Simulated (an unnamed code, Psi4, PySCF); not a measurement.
Timings for MnH: PBE, r²SCAN and more

MnH (SMILES [MnH]) has 2 atoms, and is taken here as neutral and with spin multiplicity 7, which need not be its ground state.

Neighbour distances: Mn–H 1.62 Å. Single points, computed with the unnamed code. Settings: STO-3G (19 functions); unrestricted. Each one ran with 1 thread of an Arm Neoverse V1.

Method    Energy (hartree)  Correlation energy (hartree)  Wall time  Notes
PBE       −1138.84123       –                             20 s
SVWN5     −1136.62060       –                             9.6 s
r²SCAN    −1139.15810       –                             58 s
HF        −1138.18731       –                             0.34 s
B3LYP     −1139.12938       –                             9.0 s
HSE06     −1138.93822       –                             15 s
PBE0      −1138.94746       –                             12 s
B2PLYP    −1138.89994       –                             25 s       5 frozen orbitals
MP2       −1138.23405       −0.04674                      0.50 s     5 frozen orbitals
RPA@PBE   −1138.35663       −0.19757                      24 s       5 frozen orbitals
CCSD(T)   −1138.25226       −0.06495                      0.91 s     5 frozen orbitals
CCSDT     −1138.25248       −0.06517                      2.6 s      5 frozen orbitals
CCSDT(Q)  −1138.25251       −0.06521                      4.8 s      5 frozen orbitals
CCSDTQ    −1138.25247       −0.06517                      68 s       5 frozen orbitals
full CI   −1138.25237       –                             4.8 s      5 frozen orbitals

No ratio to PBE is drawn for the higher levels, because of different settings or searches for a lower state. CCSDTQ lies 0.21 millihartree below CCSD(T). The T1 diagnostic reaches 0.047, so coupled cluster is less dependable here than usual.

The geometry is the same as above. Single points, computed with PySCF 2.14.0. Settings: STO-6G (19 functions); unrestricted. Each one ran with 1 thread of an Arm Neoverse V1.

Method   Energy (hartree)  Correlation energy (hartree)  Dipole (D)  Notes
r²SCAN   −1146.54813       –                             0.96
PBE0     −1146.32353       –                             1.36
B2PLYP   −1146.27351       –                             –           5 frozen orbitals
MP2      −1145.57772       −0.04688                      –           5 frozen orbitals
CISD     −1145.59321       −0.06237                      –           5 frozen orbitals
CCSD(T)  −1145.59593       −0.06510                      –           5 frozen orbitals
CCSDT    −1145.59614       −0.06530                      –           5 frozen orbitals

CCSDT lies 0.21 millihartree below CCSD(T). The T1 diagnostic reaches 0.050, so coupled cluster is less dependable here than usual.

The geometry is the same as above. Single points, run with Psi4 1.11.

Method  Basis                        Energy (hartree)  Correlation energy (hartree)  Dipole (D)  Hardware                                               Notes
BP86    def2-TZVP (51 functions)     −1151.69512       –                             0.82        1 thread, Intel Xeon Platinum 8581C (Emerald Rapids)   unrestricted; also forces
r²SCAN  aug-cc-pVQZ (186 functions)  −1151.55104       –                             0.77        1 thread, Intel Xeon Platinum 8488C (Sapphire Rapids)  unrestricted; density fitting; also forces
B3LYP   6-31G* (41 functions)        −1151.42501       –                             0.93        1 thread, Intel Xeon Platinum 8488C (Sapphire Rapids)  unrestricted; Cartesian functions; also forces
MP2     3-21G (31 functions)         −1150.97601       −0.04406                      –           1 thread, Intel Xeon Platinum 8488C (Sapphire Rapids)  9 frozen orbitals; restricted open-shell; sfX2C; fitted SCF
CCSD    cc-pVDZ (48 functions)       −1150.71761       −0.30041                      –           1 thread, Intel Xeon Platinum 8488C (Sapphire Rapids)  5 frozen orbitals; unrestricted

No ratio to BP86/def2-TZVP is drawn for the higher levels, since the runs differ in hardware and settings.

The r²SCAN/aug-cc-pVQZ run was launched with:
    psi4 --qcschema hmn.json -n 1 --memory 1600MB

Times are wall-clock times, each measured once on a shared host, where other jobs can slow it. The times of the unnamed code are those of a development build of December 2026. Unless noted, its times include a search for a lower state from other starts. The results hold for the settings shown, and need not be converged.
